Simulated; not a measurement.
# The cost of calculations on CH4ILiO2

CH4ILiO2 (SMILES OI.[Li][O]C) has 9 atoms, and is taken here as neutral and with spin multiplicity 1. A run at the r²SCANh-D3(BJ)-ATM/def2-TZVP level (181 basis functions) needed 24 s, on 1 thread of an Intel Xeon at 2.5 GHz (Skylake/Cascade Lake). Every run below took under a minute.

Neighbour distances include: O–I 1.96 Å, C–O 1.37 Å, Li–O 1.58 Å, O–H 0.96 Å. No bond of normal length joins CH3LiO and HOI, which come within 2.31 Å. Single points, computed with an electronic-structure code. Settings: def2-TZVP (181 functions); core potential. Hardware for each run: 1 thread of an Intel Xeon at 2.5 GHz (Skylake/Cascade Lake).

| Method | Energy (hartree) | Wall time |
| --- | --- | --- |
| HF | −494.08075 | 12 s |
| r²SCANh-D3(BJ)-ATM | −496.23955 | 24 s |
| ωB97X | −496.24941 | 38 s |
| ωB97X-V | −496.16909 | 45 s |

No ratio to HF is drawn for r²SCANh-D3(BJ)-ATM, ωB97X or ωB97X-V, because of possibly different loads on the hosts.

The r²SCANh-D3(BJ)-ATM run was launched with `dft run input.yaml --threads 1 --pin off --max-ram 2610MiB --events-out events.jsonl --progress --plain --runs-dir runs`.

Times are wall-clock times, each measured once on a host shared with other jobs, which makes it rough. The times of the program are those of a development build of December 2026. Unless noted, its times include a search for a lower state from other starts. The results hold for the settings shown, and need not be converged.
